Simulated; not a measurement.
How long does RPA@PBE take for Ge3H4O8?

Ge3H4O8 has 15 atoms, and is taken here as neutral and with spin multiplicity 1. A run at the RPA@PBE/def2-SVP level (228 basis functions) needed 25 s, on 4 threads of an Intel Xeon at 2.5 GHz, building on an earlier run. Every run below took under a minute.

Neighbour distances include: Ge–Ge 2.55 Å, Ge–O 1.80 to 1.84 Å, O–O 1.39 to 1.52 Å, Ge–H 1.53 Å. Single points, computed with an electronic-structure code. Settings: no search from other starts. Each run used 4 threads of an Intel Xeon at 2.5 GHz.

Method     Basis                      Energy (hartree)  Correlation energy (hartree)  HOMO–LUMO gap (eV)  Wall time  Notes
PBE-D4     def2-SVP (228 functions)   −6832.47785       –                             3.82                11 s       started from an earlier run
r²SCAN-D4  def2-TZVP (416 functions)  −6835.24719       –                             4.45                39 s       started from an earlier run
HF         6-31G (161 functions)      −6826.06585       –                             14.79               13 s
B3LYP-D4   6-31G (161 functions)      −6834.15809       –                             5.65                17 s
PBE0-D4    def2-SVP (228 functions)   −6832.58904       –                             6.80                23 s       started from an earlier run
MP2        def2-SVP (228 functions)   −6828.21021       −2.17246                      –                   33 s       35 frozen orbitals; started from an earlier run
RPA@PBE    def2-SVP (228 functions)   −6829.00773       −3.16248                      –                   25 s       35 frozen orbitals; started from an earlier run

With matching settings and hardware, B3LYP-D4/6-31G took about 1.3 times as long as HF/6-31G. No ratio to HF/6-31G is drawn for PBE0-D4/def2-SVP, MP2/def2-SVP or RPA@PBE/def2-SVP, since the runs differ in settings.

The RPA@PBE/def2-SVP run was launched with:
    dft run in.yaml --threads 4 --pin off --events-out ev --progress --plain --max-ram 6963MiB

Each time is the wall time of a single run on a host shared with other jobs, which makes it rough. The times of the program are those of a development build of December 2026. The results hold for the settings shown, and need not be converged.
